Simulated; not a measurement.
# What PBE and r²SCAN cost for BiSe4

The system is a crystal of composition BiSe4. A run at the r²SCAN level (10 atoms, 6×6×4 k mesh) needed 2.3 min, on 1 thread of an Intel Xeon at 2.5 GHz (Skylake/Cascade Lake). Every run below took under five minutes.

Cell: 10 atoms, space group P4/mcc, edges of 6.030, 6.030 and 7.820 Å, angles of 90°, 28.43 Å³ per atom. Single points with forces and stress, run with an electronic-structure code. Settings: no spin polarisation. Hardware for each run: 1 thread of an Intel Xeon at 2.5 GHz (Skylake/Cascade Lake).
- PBE (plane waves to 420 eV with PAW; 4×4×4 mesh): 37 s; no gap, pressure 0.0 GPa, largest force 0.027 eV/Å
- r²SCAN (plane waves to 500 eV with PAW; 6×6×4 mesh): 2.3 min; no gap, pressure −1.2 GPa, largest force 0.307 eV/Å

No ratio is drawn from the two times, since the runs differ in settings.

The r²SCAN run was launched with `dft run input.yaml --threads 1 --pin off --max-ram 2560MiB --backend cpu --events-out ev --progress --plain --runs-dir out`.

Each time is the wall time of a single run on a shared host, where other jobs can slow it. The program was a development build of December 2026, and later builds may differ in speed. The results hold for the settings shown, and need not be converged.
